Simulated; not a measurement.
# What PBEsol and r²SCAN cost for BaSr2I6

The system is a crystal of composition BaSr2I6. A relaxation of cell and atoms at the r²SCAN+rVV10 level (9 atoms, 6×6×6 k mesh) took 2.5 min, on 4 threads of an Arm Neoverse V1. Every run below took under five minutes.

Starting cell: 9 atoms, space group P-31m, edges of 8.227, 8.227 and 7.293 Å, angles of 90°, 90° and 120°, 47.50 Å³ per atom. Relaxation of cell and atoms, computed with an electronic-structure code. Settings: plane waves to 500 eV with PAW; a 6×6×6 k mesh; no spin polarisation. r²SCAN+rVV10 took 2.5 min on 4 threads of an Arm Neoverse V1. Result: relaxed volume 48.49 Å³/atom, gap 4.31 eV.

Starting cell: 9 atoms, space group P-31m, edges of 7.931, 7.931 and 8.344 Å, angles of 90°, 90° and 120°, 50.51 Å³ per atom. Relaxation of cell and atoms, computed with an electronic-structure code. Settings: plane waves to 420 eV with PAW; a 6×6×4 k mesh; no spin polarisation. PBEsol took 99 s on 4 threads of an Arm Neoverse V1. Result: relaxed volume 47.50 Å³/atom, gap 3.78 eV.

The r²SCAN+rVV10 run was launched with `dft run input.yaml --threads 4 --pin off --max-ram 4608MiB --backend cpu --events-out ev --progress --plain --runs-dir out`.

Each time is the wall time of a single run on a host shared with other jobs, which makes it rough. The program was a development build of December 2026, and later builds may differ in speed. Gaps are read on the k mesh, which can miss the band edges. Results belong to these settings; their convergence is not shown here.
